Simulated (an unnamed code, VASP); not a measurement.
Hf2PbN4 at 2 levels of theory: results, times and hardware

The system is a periodic cell of composition Hf2PbN4. A relaxation of cell and atoms at the r²SCAN+rVV10 level (7 atoms, 6×6×4 k mesh) needed 3.1 min in the unnamed code, on 4 threads of an Arm Neoverse V1.

Starting cell: 7 atoms, edges of 4.295, 3.724 and 7.040 Å, angles of 90°, 90.2° and 90°, 16.08 Å³ per atom. Relaxation of cell and atoms, run with the unnamed code. Settings: plane waves to 500 eV with PAW; a 6×6×4 k mesh; no spin polarisation. r²SCAN+rVV10 took 3.1 min on 4 threads of an Arm Neoverse V1. Result: relaxed volume 16.09 Å³/atom, gap 0.13 eV.

The cell is the same as at the start above. Single point with forces and stress, computed with VASP 6.6.1. Settings: plane waves to 600 eV with PAW (Hf_pv, N, Pb_d); a 4×6×4 k mesh; no spin polarisation; PBEsol. Result: gap 0.06 eV, pressure −0.7 GPa, largest force 0.048 eV/Å.

The r²SCAN+rVV10 run was launched with:
    dft run input.yaml --threads 4 --pin off --max-ram 4608MiB --backend cpu --events-out ev --progress --plain --runs-dir out

Times are wall-clock times, each measured once on a shared host, where other jobs can slow it. The unnamed code was a development build of December 2026, and later builds may differ in speed. Gaps are read on the k mesh, which can miss the band edges. Results belong to these settings; their convergence is not shown here.
